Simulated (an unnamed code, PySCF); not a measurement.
How long does CCSD(T) take for CHF?

CHF has 3 atoms, and is taken here with a charge of −1 and with spin multiplicity 2. A run at the CCSD(T)/def2-QZVPPD level (160 basis functions) needed 8.4 s in the unnamed code, on 2 threads of an AMD EPYC 9R45 (Zen 5).

Neighbour distances: C–F 1.46 Å, C–H 1.13 Å. Single points, computed with the unnamed code. Settings: unrestricted. Each run used 2 threads of an AMD EPYC 9R45 (Zen 5).

Method     Basis                        Energy (hartree)  Correlation energy (hartree)  Wall time  Notes
LDA        def2-TZVPPD                  −137.47979        –                             0.28 s
PBE-D4     def2-TZVPPD                  −138.34394        –                             0.85 s
r²SCAN-D4  def2-TZVPPD                  −138.42265        –                             0.59 s
B3LYP-D4   def2-TZVPPD                  −138.49559        –                             0.33 s
PBE0-D4    def2-SVPD (51 functions)     −138.18072        –                             0.19 s
ωB97M-V    def2-TZVPPD                  −138.44322        –                             0.83 s
B2PLYP     def2-TZVPPD                  −138.39861        –                             0.49 s     2 frozen orbitals
CCSD(T)    def2-TZVPPD                  −138.25048        −0.43708                      1.6 s      2 frozen orbitals
CCSD(T)    def2-QZVPPD (160 functions)  −138.28791        −0.46828                      8.4 s      2 frozen orbitals

No ratio to PBE-D4/def2-TZVPPD is drawn for the higher levels, because of different settings or searches for a lower state.

Another geometry was used too. Neighbour distances: C–F 1.46 Å, C–H 1.14 Å. Single points, computed with PySCF 2.14.0 (with in-house routines). Settings: unrestricted. Hardware for each run: 1 thread of an Intel Xeon Platinum 8581C (Emerald Rapids).

Method        Basis                        Energy (hartree)  Correlation energy (hartree)  Notes
HF            aug-cc-pVTZ (115 functions)  −137.80922        –                             density fitting
B3LYP-D3(BJ)  ma-def2-TZVP (76 functions)  −138.49787        –                             density fitting
MP2           aug-cc-pVTZ (115 functions)  −138.22796        −0.41867                      2 frozen orbitals
CCSD(T)       aug-cc-pVTZ (115 functions)  −138.25748        −0.44819                      2 frozen orbitals

No ratio to HF/aug-cc-pVTZ is drawn for B3LYP-D3(BJ)/ma-def2-TZVP, MP2/aug-cc-pVTZ or CCSD(T)/aug-cc-pVTZ, since the runs differ in settings. The highest filled level lies above zero in at least one run, where the extra charge is then held only by the finite basis. MP2/aug-cc-pVTZ gives 93 % of the correlation energy of CCSD(T)/aug-cc-pVTZ.

The CCSD(T)/def2-QZVPPD run was launched with:
    dft run input.yaml --threads 2 --pin off --max-ram 5120MiB --backend cpu --events-out ev --progress --plain --runs-dir out

Times are wall-clock times, each measured once on a shared host, where other jobs can slow it. The times of the unnamed code are those of a development build of December 2026. Unless noted, its times include a search for a lower state from other starts. Results belong to these settings; their convergence is not shown here.
